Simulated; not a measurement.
# The cost of calculations on Si3N2H10

Si3N2H10 (SMILES N[Si](N)([SiH3])[SiH3]) has 15 atoms, and is taken here as neutral and with spin multiplicity 1. A run at the CCSD(T)/def2-TZVPP level (328 basis functions) needed 6.5 s, on one NVIDIA H100 GPU and 2 threads of an AMD EPYC 7R13 (Zen 3).

Neighbour distances: Si–Si 2.36 Å, Si–N 1.72 Å, Si–H 1.49 Å, N–H 1.01 Å. Single points, computed with an electronic-structure code. Each one ran with one NVIDIA H100 GPU and 2 threads of an AMD EPYC 7R13 (Zen 3).

| Method | Basis | Energy (hartree) | Correlation energy (hartree) | HOMO–LUMO gap (eV) | Dipole (D) | Wall time | Notes |
| --- | --- | --- | --- | --- | --- | --- | --- |
| PBE-D4 | def2-TZVPP (328 functions) | −983.54196 | – | 4.51 | 1.50 | 2.8 s | also forces |
| r²SCAN-D4 | def2-TZVPP (328 functions) | −983.98739 | – | 5.00 | 1.45 | 3.2 s | also forces |
| PBE0-D4 | def2-TZVPP (328 functions) | −983.64044 | – | 6.45 | – | 2.4 s |  |
| ωB97M-V | def2-TZVPP (328 functions) | −983.99781 | – | 10.15 | 1.38 | 6.5 s | also forces |
| ωB97X-V | def2-TZVPP (328 functions) | −983.95703 | – | 10.64 | – | 3.9 s |  |
| B2PLYP | def2-TZVPP (328 functions) | −983.66855 | – | – | – | 3.8 s | 17 frozen orbitals |
| MP2 | def2-QZVPP (624 functions) | −982.55694 | −0.86974 | – | – | 5.5 s | 17 frozen orbitals |
| CCSD(T) | def2-TZVPP (328 functions) | −982.56908 | −0.91489 | – | – | 6.5 s | 17 frozen orbitals |

No ratio to PBE-D4/def2-TZVPP is drawn for the higher levels, because of different settings or a GPU on a shared host.

The CCSD(T)/def2-TZVPP run was launched with `dft run in.yaml --threads 2 --pin off --events-out ev --progress --plain --max-ram 22528MiB --backend cuda --devices 0, --max-vram 18GiB`.

Times are wall-clock times, each measured once on a shared host, where other jobs can slow it. Other jobs may have used the GPU too. The times of the program are those of a development build of December 2026. Unless noted, its times include a search for a lower state from other starts. The results hold for the settings shown, and need not be converged.
